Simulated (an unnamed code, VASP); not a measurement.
# Si47C49: results and run times by method

The system is a supercell of composition Si47C49 with a charge of −2 per cell. A run at the HSE06 level (96 atoms, 1×1×1 shifted k mesh) finished in 16 s in the unnamed code, on one NVIDIA GB200 GPU and 8 threads of an Arm Neoverse V2.

Cell: 96 atoms, edges of 9.234, 10.663 and 10.076 Å, angles of 90°, 10.33 Å³ per atom. Single point with forces, populations and analysis of states, run with the unnamed code. Settings: plane waves to 420 eV with PAW; a 1×1×1 shifted k mesh; no spin polarisation; symmetry off. HSE06 took 16 s on one NVIDIA GB200 GPU and 8 threads of an Arm Neoverse V2. Result: largest force 0.120 eV/Å.

At one k point in this cell, the results of HSE06 may be off.

The cell is the same as above. Single point with forces and stress, run with VASP 6.6.1. Settings: plane waves to 520 eV with PAW (C, Si); a 1×1×1 shifted k mesh; no spin polarisation; symmetry off; PBEsol. Result: largest force 0.085 eV/Å.

The HSE06 run was launched with `dft run in.yaml --threads 8 --pin off --max-ram 118750MiB --runs-dir r --events-out ev --progress --plain --backend cuda --devices 0, --max-vram 170GiB`.

Times are wall-clock times, each measured once on a shared host, where other jobs can slow it. Other jobs may have used the GPU too. The times of the unnamed code are those of a development build of December 2026. Results belong to these settings; their convergence is not shown here.
